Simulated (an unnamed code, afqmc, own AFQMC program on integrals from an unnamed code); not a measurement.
CH5Cl2GaSe: results and run times by method

CH5Cl2GaSe (SMILES [CH3][Ga-]([Cl])([Cl])[SeH2+]) has 10 atoms, and is taken here as neutral and with spin multiplicity 1. A run at the AFQMC/HF/def2-SVP level (139 basis functions) finished in afqmc, on one NVIDIA H100 GPU and 2 threads of an AMD EPYC 7R13 (Zen 3), building on an earlier run.

Neighbour distances include: Ga–Se 2.70 Å, Ga–Cl 2.17 Å, Ga–C 1.95 Å, Se–H 1.47 Å. Single points, run with the unnamed code. Each run used 4 threads of an Arm Neoverse V2.

Method     Basis                       Energy (hartree)  Correlation energy (hartree)  HOMO–LUMO gap (eV)  Dipole (D)  Wall time  Notes
BLYP-D4    def2-TZVPP (281 functions)  −5288.18602       –                             4.80                –           3.9 s
revPBE-D4  def2-TZVPP (281 functions)  −5287.59981       –                             4.87                –           3.8 s
B97M-V     def2-TZVPP (281 functions)  −5287.05695       –                             5.42                –           18 s
r²SCAN-D4  def2-TZVPP (281 functions)  −5287.99770       –                             5.40                5.18        10 s       also forces
HSE06-D4   def2-TZVPP (281 functions)  −5287.20304       –                             6.26                –           9.0 s
LC-ωPBE    def2-TZVPP (281 functions)  −5287.24863       –                             12.03               –           5.5 s
PBE0-D4    def2-TZVPP (281 functions)  −5287.21911       –                             7.04                –           8.5 s
PBE-QIDH   def2-TZVPP (281 functions)  −5286.38949       –                             –                   –           13 s       29 frozen orbitals
MP2        def2-TZVPP (281 functions)  −5284.12306       −1.07358                      –                   –           8.0 s      29 frozen orbitals
RPA@PBE    def2-TZVPP (281 functions)  −5284.68453       −1.71815                      –                   –           9.0 s      29 frozen orbitals
CCSD(T)    def2-SVP (139 functions)    −5283.07951       −0.93514                      –                   –           25 s       29 frozen orbitals

At the same numerical settings on the same kind of machine, PBE-QIDH/def2-TZVPP took about 3.2 times as long as BLYP-D4/def2-TZVPP, MP2/def2-TZVPP about 2.1 times and RPA@PBE/def2-TZVPP about 2.3 times. No ratio to BLYP-D4/def2-TZVPP is drawn for r²SCAN-D4/def2-TZVPP or CCSD(T)/def2-SVP, since the runs differ in settings.

Another geometry was used too. Neighbour distances include: Ga–Se 2.71 Å, Ga–Cl 2.18 Å, Ga–C 1.95 Å, Se–H 1.47 Å. Single points, computed with the unnamed code. Each one ran with one NVIDIA H100 GPU and 1 thread of an AMD EPYC 7R13 (Zen 3).

Method   Basis                       Energy (hartree)  Correlation energy (hartree)  Wall time  Notes
PBE      def2-TZVP (231 functions)   −5287.00370       –                             3.0 s      unrestricted
r²SCAN   def2-TZVP (231 functions)   −5287.99226       –                             3.5 s      unrestricted
PBE0     def2-TZVP (231 functions)   −5287.20646       –                             4.1 s      unrestricted
B2PLYP   def2-TZVP (231 functions)   −5286.95979       –                             4.1 s      39 frozen orbitals; unrestricted
CCSD(T)  def2-TZVPP (281 functions)  −5283.95854       −0.90925                      5.5 s      39 frozen orbitals

No ratio to PBE/def2-TZVP is drawn for the higher levels, because of different settings or searches for a lower state.

The geometry is the same as just above. Single point, computed with afqmc (an in-house AFQMC program). Settings: def2-SVP (139 functions); 32 correlated electrons; integrals made beforehand; AFQMC/HF (phaseless, with the HF trial state; statistical error 1.64 millihartree). Result: energy −5282.83834 hartree.

The AFQMC/HF/def2-SVP run was launched with:
    afqmc ham --method phaseless --trial hf --walkers 2600 --populations 20 --least-time 40 --time-step 0.005 --steps-per-block 20 --equilibration-blocks 112 --max-blocks 4000 --target-error 0.0017000000000000001 --factor-cut 1e-05 --seed 2966 --taylor-order 6

Times are wall-clock times, each measured once on a host shared with other jobs, which makes it rough. Other jobs may have used the GPU too. The unnamed code was a development build of December 2026, and later builds may differ in speed. Unless noted, its times include a search for a lower state from other starts. The results hold for the settings shown, and need not be converged.
